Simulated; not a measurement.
# Timings for CH4GeO2: PBE, CCSD(T) and more

CH4GeO2 has 8 atoms, and is taken here with a charge of +1 and with spin multiplicity 2. A run at the CCSD(T)/def2-TZVPP level (197 basis functions) took 12 s, on one NVIDIA H100 GPU and 2 threads of an AMD EPYC 7R13 (Zen 3).

Neighbour distances: Ge–O 1.79 Å, C–O 1.40 Å, O–H 0.96 Å, C–H 1.09 to 1.10 Å. Single points, run with an electronic-structure code. Settings: unrestricted.

| Method | Basis | Energy (hartree) | Correlation energy (hartree) | Wall time | Hardware | Notes |
| --- | --- | --- | --- | --- | --- | --- |
| PBE-D4 | def2-TZVPP (197 functions) | −2267.20746 | – | 23 s | 2 threads, AMD EPYC 7R13 (Zen 3) |  |
| r²SCAN-D4 | def2-TZVPP (197 functions) | −2267.61447 | – | 31 s | 2 threads, AMD EPYC 7R13 (Zen 3) |  |
| B3LYP-D4 | def2-TZVPP (197 functions) | −2267.77602 | – | 29 s | 2 threads, AMD EPYC 7R13 (Zen 3) |  |
| PBE0-D4 | def2-TZVPP (197 functions) | −2267.24845 | – | 22 s | 2 threads, AMD EPYC 7R13 (Zen 3) |  |
| ωB97M-V | def2-TZVPP (197 functions) | −2267.53334 | – | 64 s | 2 threads, AMD EPYC 7R13 (Zen 3) |  |
| B2PLYP | def2-TZVPP (197 functions) | −2267.21798 | – | 61 s | 2 threads, AMD EPYC 7R13 (Zen 3) | 12 frozen orbitals |
| MP2 | def2-QZVPP (380 functions) | −2266.28439 | −1.16493 | 25 s | 1 × NVIDIA H100 + 2 threads, AMD EPYC 7R13 (Zen 3) | 12 frozen orbitals |
| CCSD(T) | def2-TZVPP (197 functions) | −2265.97249 | −0.90465 | 12 s | 1 × NVIDIA H100 + 2 threads, AMD EPYC 7R13 (Zen 3) | 12 frozen orbitals |

No ratio to PBE-D4/def2-TZVPP is drawn for the higher levels, because of different hardware or settings or searches for a lower state. A busy host probably lengthened the runs of MP2/def2-QZVPP and CCSD(T)/def2-TZVPP.

The CCSD(T)/def2-TZVPP run was launched with `dft run in.yaml --threads 2 --pin off --events-out ev --progress --plain --max-ram 32768MiB --backend cuda --devices 0, --max-vram 18GiB`.

Each time is the wall time of a single run on a host shared with other jobs, which makes it rough. Other jobs may have used the GPU too. The program was a development build of December 2026, and later builds may differ in speed. Unless noted, its times include a search for a lower state from other starts. The results hold for the settings shown, and need not be converged.
